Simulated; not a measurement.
# Timings for Sr3IrCuO6: PBE and r²SCAN

The system is a periodic cell of composition Sr3IrCuO6. A relaxation of cell and atoms at the r²SCAN level (22 atoms, 3×3×3 k mesh) took 45 s, on 6 threads of an AMD EPYC 9R45 (Zen 5).

Starting cell: 22 atoms, space group C2/c, edges of 6.725, 6.725 and 6.697 Å, angles of 91.5°, 91.5° and 92.5°, 13.74 Å³ per atom. Relaxations of cell and atoms, run with an electronic-structure code.

| Method | Basis | k mesh | Relaxed volume (Å³/atom) | Gap (eV) | Net moment (μB) | Wall time | Hardware | Notes |
| --- | --- | --- | --- | --- | --- | --- | --- | --- |
| PBE | PAW, 420 eV | 6×6×6 | 14.18 | none | 3.89 | 23 min | 4 threads, Intel Xeon 6975P-C (Granite Rapids) | spin-polarised; also populations and fields on a grid |
| r²SCAN | PAW (an earlier set), 500 eV | 3×3×3 | 13.74 | none | – | 45 s | 6 threads, AMD EPYC 9R45 (Zen 5) | no spin polarisation |

No ratio is drawn from the two times, since the runs differ in hardware and settings.

The r²SCAN run was launched with `dft run input.yaml --threads 6 --pin off --max-ram 14336MiB --backend cpu --events-out ev --progress --plain --runs-dir out`.

Each time is the wall time of a single run on a host shared with other jobs, which makes it rough. The program was a development build of December 2026, and later builds may differ in speed. With spin, its times can include a search for a lower state. Results belong to these settings; their convergence is not shown here.
